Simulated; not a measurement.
# BSiNH6SO: results and run times by method

BSiNH6SO has 11 atoms, and is taken here with a charge of +1 and with spin multiplicity 2. A run at the CCSD(T)/def2-TZVPP level (261 basis functions) needed 17 s, on one NVIDIA H100 GPU and 2 threads of an AMD EPYC 7R13 (Zen 3). Every run below took under a minute.

Neighbour distances include: Si–O 1.64 Å, B–S 1.84 Å, B–O 1.37 Å, B–N 1.40 Å. Single points, run with an electronic-structure code. Settings: unrestricted.

| Method | Basis | Energy (hartree) | Correlation energy (hartree) | Wall time | Hardware | Notes |
| --- | --- | --- | --- | --- | --- | --- |
| PBE-D4 | def2-TZVPP (261 functions) | −845.52588 | – | 24 s | 2 threads, AMD EPYC 7R13 (Zen 3) |  |
| r²SCAN-D4 | def2-TZVPP (261 functions) | −845.89646 | – | 33 s | 2 threads, AMD EPYC 7R13 (Zen 3) |  |
| B3LYP-D4 | def2-TZVPP (261 functions) | −846.09028 | – | 22 s | 2 threads, AMD EPYC 7R13 (Zen 3) |  |
| PBE0-D4 | def2-TZVPP (261 functions) | −845.58901 | – | 20 s | 2 threads, AMD EPYC 7R13 (Zen 3) |  |
| ωB97M-V | def2-TZVPP (261 functions) | −845.91619 | – | 43 s | 2 threads, AMD EPYC 7R13 (Zen 3) |  |
| B2PLYP | def2-TZVPP (261 functions) | −845.66063 | – | 27 s | 2 threads, AMD EPYC 7R13 (Zen 3) | 13 frozen orbitals |
| MP2 | def2-QZVPP (491 functions) | −844.80004 | −0.86993 | 6.5 s | 1 × NVIDIA H100 + 2 threads, AMD EPYC 7R13 (Zen 3) | 13 frozen orbitals |
| CCSD(T) | def2-TZVPP (261 functions) | −844.79897 | −0.89718 | 17 s | 1 × NVIDIA H100 + 2 threads, AMD EPYC 7R13 (Zen 3) | 13 frozen orbitals |

No ratio to PBE-D4/def2-TZVPP is drawn for the higher levels, because of different hardware or settings or searches for a lower state.

The CCSD(T)/def2-TZVPP run was launched with `dft run in.yaml --threads 2 --pin off --events-out ev --progress --plain --max-ram 31744MiB --backend cuda --devices 0, --max-vram 18GiB`.

Each time is the wall time of a single run on a host shared with other jobs, which makes it rough. Other jobs may have used the GPU too. The program was a development build of December 2026, and later builds may differ in speed. Unless noted, its times include a search for a lower state from other starts. The results hold for the settings shown, and need not be converged.
